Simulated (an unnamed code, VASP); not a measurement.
# The cost of calculations on LiHg2

The system is a crystal of composition LiHg2. A run at the PBE0+SOC level (3 atoms, 3×3×3 k mesh) took 96 s in the unnamed code, on 2 threads of an Arm Neoverse V2.

Starting cell: 3 atoms, space group P6/mmm, edges of 4.783, 4.783 and 3.042 Å, angles of 90°, 90° and 120°, 20.09 Å³ per atom. Relaxation of cell and atoms, computed with the unnamed code. Settings: plane waves to 500 eV with PAW; a 12×12×14 k mesh; no spin polarisation. r²SCAN took 2.4 min on 1 thread of an Arm Neoverse V1. Result: relaxed volume 21.35 Å³/atom, no gap.

Another cell: 3 atoms, space group P6/mmm, edges of 4.467, 4.467 and 3.221 Å, angles of 90°, 90° and 60°, 18.55 Å³ per atom. Single point with forces, stress, DOS, Bader charges, populations and fields on a grid, computed with the unnamed code. Settings: plane waves to 420 eV with fully relativistic PAW; a 3×3×3 k mesh; noncollinear spin. PBE0+SOC took 96 s on 2 threads of an Arm Neoverse V2. Result: no gap, pressure 12.9 GPa, largest force 0.030 eV/Å.

Another cell: 3 atoms, space group P6/mmm, edges of 4.978, 4.978 and 3.123 Å, angles of 90°, 90° and 120°, 22.34 Å³ per atom. Single point with forces and stress, run with VASP 6.6.1. Settings: plane waves to 520 eV with PAW (Hg, Li_sv); a 12×12×14 k mesh; no spin polarisation; PBE. Result: no gap.

The PBE0+SOC run was launched with `dft run input.yaml --threads 2 --pin off --max-ram 5120MiB --backend cpu --events-out ev --progress --plain --runs-dir out`.

Times are wall-clock times, each measured once on a host shared with other jobs, which makes it rough. The times of the unnamed code are those of a development build of December 2026. With spin, its times can include a search for a lower state. The 3×3×3 mesh is coarse, and a denser one would cost more. Results belong to these settings; their convergence is not shown here.
